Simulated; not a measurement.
The cost of calculations on SiNH2O

SiNH2O (SMILES [NH2+]1O[Si]1) has 5 atoms, and is taken here with a charge of +1 and with spin multiplicity 1. A run at the CCSD(T)/def2-TZVPP level (132 basis functions) needed 8.4 s, on 1 thread of an AMD EPYC 7R43 (Zen 3). Every run below took under ten seconds.

Neighbour distances: Si–O 1.63 Å, Si–N 1.94 Å, N–O 1.44 Å, N–H 1.02 Å. Single points, computed with an electronic-structure code. Each one ran with 1 thread of an AMD EPYC 7R43 (Zen 3).

Method     Basis                    Energy (hartree)  HOMO–LUMO gap (eV)  Wall time  Notes
r²SCAN-D4  def2-SVP (56 functions)  −420.04392        5.22                1.0 s      no search from other starts
HF         STO-3G (21 functions)    −414.15441        –                   0.14 s

No ratio is drawn from the two times, since the runs differ in settings.

Another geometry was used too. Neighbour distances: Si–O 1.71 Å, Si–N 1.97 Å, N–O 1.48 Å, N–H 1.04 Å. Single point, run with an electronic-structure code. Settings: def2-TZVPP (132 functions). CCSD(T) (7 frozen orbitals) took 8.4 s on 1 thread of an AMD EPYC 7R43 (Zen 3). Result: energy −419.73205 hartree, correlation energy −0.57282 hartree.

The CCSD(T)/def2-TZVPP run was launched with:
    dft run input.yaml --threads 1 --pin off --max-ram 2610MiB --events-out events.jsonl --progress --plain --runs-dir runs

Each time is the wall time of a single run on a shared host, where other jobs can slow it. The times of the program are those of a development build of December 2026. Unless noted, its times include a search for a lower state from other starts. Results belong to these settings; their convergence is not shown here.
